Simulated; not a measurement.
How long does r²SCAN take for Ru3Ir?

The system is a crystal of composition Ru3Ir. A run at the r²SCAN level (4 atoms, 18×18×18 k mesh) finished in 2.8 min, on 1 thread of an Intel Xeon 6975P-C (Granite Rapids). Every run below took under five minutes.

Cell: 4 atoms, space group I4/mmm, edges of 4.683 Å, angles of 131.8°, 131.8° and 70.5°, 13.97 Å³ per atom. Single points with forces and stress, computed with an electronic-structure code. Settings: no spin polarisation.

Method  Basis        k mesh    Gap (eV)  Pressure (GPa)  Wall time  Hardware                                       Notes
LDA     PAW, 420 eV  18×18×18  none      −16.5           89 s       1 thread, Intel Xeon 6975P-C (Granite Rapids)  also bands on a path, DOS, Bader charges, populations and fields on a grid
PBE     PAW, 420 eV  6×6×6     none      0.0             2.7 s      1 thread, Arm Neoverse V2
r²SCAN  PAW, 500 eV  18×18×18  none      −6.6            2.8 min    1 thread, Intel Xeon 6975P-C (Granite Rapids)  also bands on a path, DOS, Bader charges, populations and fields on a grid

No ratio to PBE is drawn for r²SCAN, since the runs differ in hardware and settings.

The r²SCAN run was launched with:
    dft run input.yaml --threads 1 --pin off --max-ram 2560MiB --backend cpu --events-out ev --progress --plain --runs-dir out

Times are wall-clock times, each measured once on a shared host, where other jobs can slow it. The program was a development build of December 2026, and later builds may differ in speed. The results hold for the settings shown, and need not be converged.
